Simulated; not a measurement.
# CH5BSeSi: results and run times by method

CH5BSeSi (SMILES [SeH][SiH]1BC1) has 9 atoms, and is taken here as neutral and with spin multiplicity 1. A run at the CCSD(T)/def2-TZVPP level (222 basis functions) took 1.8 min, on 4 threads of an Arm Neoverse V1. Every run below took under five minutes.

Neighbour distances include: Si–Se 2.27 Å, Si–C 2.09 Å, B–Si 1.89 Å, B–C 1.48 Å. Single points, run with an electronic-structure code. Each one ran with 4 threads of an Arm Neoverse V1.

| Method | Basis | Energy (hartree) | Correlation energy (hartree) | HOMO–LUMO gap (eV) | Dipole (D) | Wall time | Notes |
| --- | --- | --- | --- | --- | --- | --- | --- |
| PBE-D4 | def2-TZVPP (222 functions) | −2756.40258 | – | 3.54 | 1.64 | 2.5 s | also forces |
| r²SCAN-D4 | def2-TZVPP (222 functions) | −2756.92581 | – | 3.95 | 1.66 | 4.6 s | also forces |
| PBE0-D4 | def2-TZVPP (222 functions) | −2756.51788 | – | 5.42 | – | 3.1 s |  |
| ωB97M-V | def2-TZVPP (222 functions) | −2756.80554 | – | 9.37 | 1.62 | 12 s | also forces |
| ωB97X-V | def2-TZVPP (222 functions) | −2756.71475 | – | 9.69 | – | 7.5 s |  |
| B2PLYP | def2-TZVPP (222 functions) | −2756.43427 | – | – | – | 6.0 s | 16 frozen orbitals |
| MP2 | def2-QZVPP (423 functions) | −2755.27761 | −0.99705 | – | – | 24 s | 16 frozen orbitals |
| CCSD(T) | def2-TZVPP (222 functions) | −2754.95868 | −0.73704 | – | – | 1.8 min | 16 frozen orbitals |

At the same numerical settings on the same kind of machine, r²SCAN-D4/def2-TZVPP took about 1.8 times as long as PBE-D4/def2-TZVPP, and ωB97M-V/def2-TZVPP about 4.6 times. No ratio to PBE-D4/def2-TZVPP is drawn for the other higher levels, since the runs differ in settings.

The CCSD(T)/def2-TZVPP run was launched with `dft run in.yaml --threads 4 --pin off --events-out ev --progress --plain --max-ram 10444MiB`.

Times are wall-clock times, each measured once on a host shared with other jobs, which makes it rough. The times of the program are those of a development build of December 2026. Unless noted, its times include a search for a lower state from other starts. Results belong to these settings; their convergence is not shown here.
